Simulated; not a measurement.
# The cost of calculations on Zn47O48

The system is a supercell of composition Zn47O48 with a charge of +1 per cell. A run at the HSE06 level (95 atoms, 1×1×1 shifted k mesh) took 2.2 min, on one NVIDIA GB200 GPU and 8 threads of an Arm Neoverse V2.

Cell: 95 atoms, edges of 9.690, 11.189 and 10.429 Å, angles of 90°, 11.90 Å³ per atom. Single point with forces, populations and analysis of states, computed with an electronic-structure code. Settings: plane waves to 420 eV with PAW; a 1×1×1 shifted k mesh; spin-polarised; symmetry off. HSE06 took 2.2 min on one NVIDIA GB200 GPU and 8 threads of an Arm Neoverse V2. Result: gap 0.39 eV, largest force 1.083 eV/Å, net moment 3.00 μB.

At one k point in this cell, the results of HSE06 may be off. The forces show that the atoms are well away from equilibrium.

Starting cell: 95 atoms, edges of 9.690, 11.189 and 10.429 Å, angles of 90°, 11.90 Å³ per atom. Its atoms' positions may differ from those above. Relaxation of the atoms, run with an electronic-structure code. Further output: populations. Settings: plane waves to 420 eV with PAW; a 1×1×1 shifted k mesh; spin-polarised; symmetry off. PBEsol took 8.0 s on one NVIDIA GB200 GPU and 8 threads of an Arm Neoverse V2. Result: gap 0.06 eV, net moment 1.06 μB.

The HSE06 run was launched with `dft run in.yaml --threads 8 --pin off --max-ram 118750MiB --runs-dir r --events-out ev --progress --plain --backend cuda --devices 0, --max-vram 170GiB`.

Times are wall-clock times, each measured once on a shared host, where other jobs can slow it. Other jobs may have used the GPU too. The program was a development build of December 2026, and later builds may differ in speed. With spin, its times can include a search for a lower state. Gaps lie between the cell's highest filled and lowest empty level on the k mesh. The results hold for the settings shown, and need not be converged.
